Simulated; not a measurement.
How long does CCSD(T) take for C5H2MnN5O?

C5H2MnN5O has 14 atoms, and is taken here with a charge of −1 and with spin multiplicity 4, which need not be its ground state. A run at the CCSD(T)/def2-SVP level (195 basis functions) finished in 31 s, on one NVIDIA H100 GPU and 2 threads of an AMD EPYC 7R13 (Zen 3), building on an earlier run. Every run below took under a minute.

Neighbour distances: Mn–O 2.15 Å, Mn–C 1.90 to 2.00 Å, C–N 1.18 Å, O–H 0.98 Å. Single points, run with an electronic-structure code. Settings: unrestricted; no search from other starts.

Method     Basis                      Energy (hartree)  Correlation energy (hartree)  Wall time  Hardware                                            Notes
PBE-D4     def2-TZVP (398 functions)  −1691.16782       –                             9.5 s      1 × NVIDIA H100 + 2 threads, AMD EPYC 7R13 (Zen 3)  started from an earlier run
r²SCAN-D4  def2-TZVP (398 functions)  −1691.68717       –                             10 s       1 × NVIDIA H100 + 2 threads, AMD EPYC 7R13 (Zen 3)  started from an earlier run
HF         6-31G (130 functions)      −1687.00576       –                             8.5 s      2 threads, AMD EPYC 7R13 (Zen 3)
B3LYP-D4   6-31G (130 functions)      −1691.50723       –                             12 s       2 threads, AMD EPYC 7R13 (Zen 3)
ωB97M-V    def2-TZVP (398 functions)  −1691.75141       –                             21 s       1 × NVIDIA H100 + 2 threads, AMD EPYC 7R13 (Zen 3)  started from an earlier run
ωB97X-V    def2-TZVP (398 functions)  −1691.63558       –                             26 s       1 × NVIDIA H100 + 2 threads, AMD EPYC 7R13 (Zen 3)  started from an earlier run
MP2        def2-TZVP (398 functions)  −1689.95405       −2.39442                      14 s       1 × NVIDIA H100 + 2 threads, AMD EPYC 7R13 (Zen 3)  16 frozen orbitals; started from an earlier run
RPA@PBE    def2-TZVP (398 functions)  −1691.07582       −3.78253                      17 s       1 × NVIDIA H100 + 2 threads, AMD EPYC 7R13 (Zen 3)  16 frozen orbitals; started from an earlier run
CCSD(T)    def2-SVP (195 functions)   −1688.86150       −2.09940                      31 s       1 × NVIDIA H100 + 2 threads, AMD EPYC 7R13 (Zen 3)  16 frozen orbitals; started from an earlier run

On like hardware and at like settings, B3LYP-D4/6-31G took about 1.4 times as long as HF/6-31G. No ratio to HF/6-31G is drawn for the other higher levels, since the runs differ in hardware and settings. ⟨S²⟩ of the unrestricted determinant reaches 5.53, against 3.75 for a pure spin state. The T1 diagnostic reaches 0.047, so coupled cluster is less dependable here than usual.

The CCSD(T)/def2-SVP run was launched with:
    dft run in.yaml --threads 2 --pin off --events-out ev --progress --plain --max-ram 32768MiB --backend cuda --devices 0, --max-vram 18GiB

Times are wall-clock times, each measured once on a shared host, where other jobs can slow it. Other jobs may have used the GPU too. The times of the program are those of a development build of December 2026. The results hold for the settings shown, and need not be converged.
